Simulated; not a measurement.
# What r²SCAN and CCSD(T) cost for BSnNH6OF

BSnNH6OF (SMILES [NH3+]B(F)[O][SnH3]) has 11 atoms, and is taken here with a charge of +1 and with spin multiplicity 1. A run at the CCSD(T)/def2-SVP level (112 basis functions) took 21 s, on 2 threads of an Arm Neoverse V1.

Neighbour distances include: Sn–O 2.11 Å, B–F 1.32 Å, B–O 1.29 Å, B–N 1.58 Å. Single points, run with an electronic-structure code. Settings: core potential. Each one ran with 2 threads of an Arm Neoverse V1.
- PBE0 (def2-SVPD, 166 functions; also forces): 6.6 s; energy −472.02184 hartree, HOMO–LUMO gap 8.25 eV
- MP2 (def2-TZVPP, 258 functions; 8 frozen orbitals): 7.8 s; energy −471.44463 hartree, correlation energy −1.11636 hartree
- CCSD(T) (def2-SVP, 112 functions; 8 frozen orbitals): 21 s; energy −470.80164 hartree, correlation energy −0.79406 hartree

No ratio to PBE0/def2-SVPD is drawn for MP2/def2-TZVPP or CCSD(T)/def2-SVP, since the runs differ in settings.

Another geometry was used too. Neighbour distances include: Sn–O 2.12 Å, B–F 1.31 Å, B–O 1.26 Å, B–N 1.60 Å. Single point, run with an electronic-structure code. Settings: def2-SVP (112 functions); no search from other starts; core potential. r²SCAN-D4 took 2.2 s on 2 threads of an Arm Neoverse V1. Result: energy −472.22376 hartree.

The CCSD(T)/def2-SVP run was launched with `dft run input.yaml --threads 2 --pin off --max-ram 4350MiB --events-out events.jsonl --progress --plain --runs-dir runs`.

Each time is the wall time of a single run on a host shared with other jobs, which makes it rough. The times of the program are those of a development build of December 2026. Unless noted, its times include a search for a lower state from other starts. Results belong to these settings; their convergence is not shown here.
